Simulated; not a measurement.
# What r²SCAN and PBE0 cost for C4H6BBrO2

C4H6BBrO2 (SMILES C[B-]1(Br)OC=CC=[O+]1) has 14 atoms, and is taken here as neutral and with spin multiplicity 3, which need not be its ground state. A run at the PBE0/def2-SVPD level (235 basis functions) took 23 s, on 4 threads of an Arm Neoverse V1.

Neighbour distances include: B–Br 2.05 Å, C–O 1.28 Å, B–O 1.53 Å, C–C 1.39 Å. Single point, computed with an electronic-structure code. Settings: def2-SVPD (235 functions); unrestricted. PBE0 took 23 s on 4 threads of an Arm Neoverse V1. Result: energy −2904.27136 hartree.

Another geometry was used too. Neighbour distances include: B–Br 2.01 Å, C–O 1.27 Å, B–O 1.52 Å, C–C 1.39 Å. Single point, computed with an electronic-structure code. Settings: def2-SVP (160 functions); unrestricted; no search from other starts. r²SCAN-D4 took 5.4 s on 4 threads of an Arm Neoverse V1. Result: energy −2904.74092 hartree.

The PBE0/def2-SVPD run was launched with `dft run input.yaml --threads 4 --pin off --max-ram 7830MiB --events-out events.jsonl --progress --plain --runs-dir runs`.

Times are wall-clock times, each measured once on a host shared with other jobs, which makes it rough. The times of the program are those of a development build of December 2026. Unless noted, its times include a search for a lower state from other starts. Results belong to these settings; their convergence is not shown here.
